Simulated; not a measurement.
# Cs3I2 at 8 levels of theory: results, times and hardware

Cs3I2 has 5 atoms, and is taken here with a charge of +1 and with spin multiplicity 1. A run at the CCSD(T)/def2-TZVP level (187 basis functions) took 4.2 min, on 4 threads of an Arm Neoverse V1, building on an earlier run. Every run below took under five minutes.

Neighbour distances: Cs–Cs 5.34 Å, Cs–I 3.56 to 3.85 Å. Single points, computed with an electronic-structure code. Settings: def2-TZVP (187 functions); no search from other starts; core potential; started from an earlier run. Each run used 4 threads of an Arm Neoverse V1.

| Method | Energy (hartree) | Correlation energy (hartree) | HOMO–LUMO gap (eV) | Wall time | Notes |
| --- | --- | --- | --- | --- | --- |
| PBE-D4 | −655.98372 | – | 2.60 | 4.4 s | also forces |
| r²SCAN-D4 | −656.26338 | – | 3.58 | 7.0 s |  |
| HF | −653.04685 | – | 7.73 | 3.4 s |  |
| BHLYP-D4 | −655.74432 | – | 5.29 | 7.0 s |  |
| HSE06-D4 | −656.01647 | – | 3.45 | 5.5 s |  |
| PBE0-D4 | −656.02418 | – | 4.13 | 5.5 s |  |
| RPA@PBE | −654.71284 | −1.69414 | – | 10 s | 8 frozen orbitals |
| CCSD(T) | −654.33550 | −1.28863 | – | 4.2 min | 8 frozen orbitals |

No ratio to PBE-D4 is drawn for the higher levels, since the runs differ in settings.

The CCSD(T) run was launched with `dft run in.yaml --threads 4 --pin off --events-out ev --progress --plain --max-ram 4787MiB`.

Each time is the wall time of a single run on a shared host, where other jobs can slow it. The times of the program are those of a development build of December 2026. Results belong to these settings; their convergence is not shown here.
